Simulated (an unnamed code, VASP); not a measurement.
# How long does HSE06 take for ZrO2?

The system is a slab of composition ZrO2. A run at the HSE06 level (3 atoms, 6×6×1 k mesh) finished in 22 s in the unnamed code, on one NVIDIA H100 GPU and 2 threads of an AMD EPYC 7R13 (Zen 3).

Cell: 3 atoms, edges of 3.131, 3.131 and 29.691 Å, angles of 90°, 90° and 120°. Single points with forces and stress, computed with the unnamed code. Settings: no spin polarisation.

| Method | Basis | k mesh | Gap (eV) | Largest force (eV/Å) | Wall time | Hardware | Notes |
| --- | --- | --- | --- | --- | --- | --- | --- |
| PBE | PAW, 420 eV | 6×6×1 | 1.75 | 0.311 | 1.1 s | 4 threads, Arm Neoverse V2 | also fields on a grid |
| r²SCAN | PAW, 500 eV | 12×12×1 | 2.14 | 0.001 | 8.0 s | 2 threads, AMD EPYC 7R13 (Zen 3) | also bands on a path |
| HF | PAW, 420 eV | 6×6×1 | 11.49 | 0.983 | 58 s | 1 × NVIDIA H100 + 2 threads, AMD EPYC 7R13 (Zen 3) | also bands on a path |
| HSE06 | PAW, 420 eV | 6×6×1 | 3.16 | 0.343 | 22 s | 1 × NVIDIA H100 + 2 threads, AMD EPYC 7R13 (Zen 3) | also bands on a path |
| PBE0 | PAW, 420 eV | 6×6×1 | 3.93 | 0.341 | 23 s | 1 × NVIDIA H100 + 2 threads, AMD EPYC 7R13 (Zen 3) | also bands on a path |

No ratio to PBE is drawn for r²SCAN, HSE06 or PBE0, since the runs differ in hardware and settings. From PBE to HSE06 the gap goes from 1.75 to 3.16 eV.

Another structure of this composition, at the start: 3 atoms, edges of 3.144, 3.144 and 29.691 Å, angles of 90°, 90° and 120°. Relaxations of the atoms and part of the cell, computed with the unnamed code. Settings: a 12×12×1 k mesh; no spin polarisation. Each one ran with one NVIDIA H100 GPU and 2 threads of an AMD EPYC 7R13 (Zen 3).

| Method | Basis | Gap (eV) | Wall time | Notes |
| --- | --- | --- | --- | --- |
| PBEsol | PAW, 420 eV | 1.70 | 12 s | also fields on a grid |
| r²SCAN | PAW, 500 eV | 2.14 | 12 s |  |

No ratio is drawn from the two times, since the runs differ in settings.

Cell: 3 atoms, edges of 3.131, 3.131 and 29.691 Å, angles of 90°, 90° and 120°. Single points with forces and stress, run with VASP 6.6.1. Settings: plane waves to 520 eV with PAW (O, Zr_sv); no spin polarisation.

| Method | k mesh | Gap (eV) | Largest force (eV/Å) | Hardware | Notes |
| --- | --- | --- | --- | --- | --- |
| PBE | 12×12×1 | 1.72 | 0.338 | 1 MPI rank, Intel Xeon 6975P-C (Granite Rapids) |  |
| r²SCAN | 12×12×1 | 2.13 | 0.022 | 1 MPI rank, Intel Xeon 6975P-C (Granite Rapids) |  |
| PBE0 | 6×6×1 | 3.92 | 0.308 | 1 MPI rank, Intel Xeon | also fields on a grid |

The gap is 0.41 eV wider with r²SCAN than with PBE.

The starting cell is the same as just above. Relaxation of the atoms and part of the cell, run with the unnamed code. Settings: plane waves to 420 eV with PAW; a 6×6×1 k mesh; no spin polarisation. HSE06 took 75 s on one NVIDIA H100 GPU and 2 threads of an AMD EPYC 7R13 (Zen 3). Result: gap 3.15 eV.

Each step of the PBE0 (VASP) run was launched with `mpirun -np 1 vasp_std > vasp.out`.

Times are wall-clock times, each measured once on a shared host, where other jobs can slow it. Other jobs may have used the GPU too. The times of the unnamed code are those of a development build of December 2026. Gaps lie between the cell's highest filled and lowest empty level on the k mesh. The results hold for the settings shown, and need not be converged.
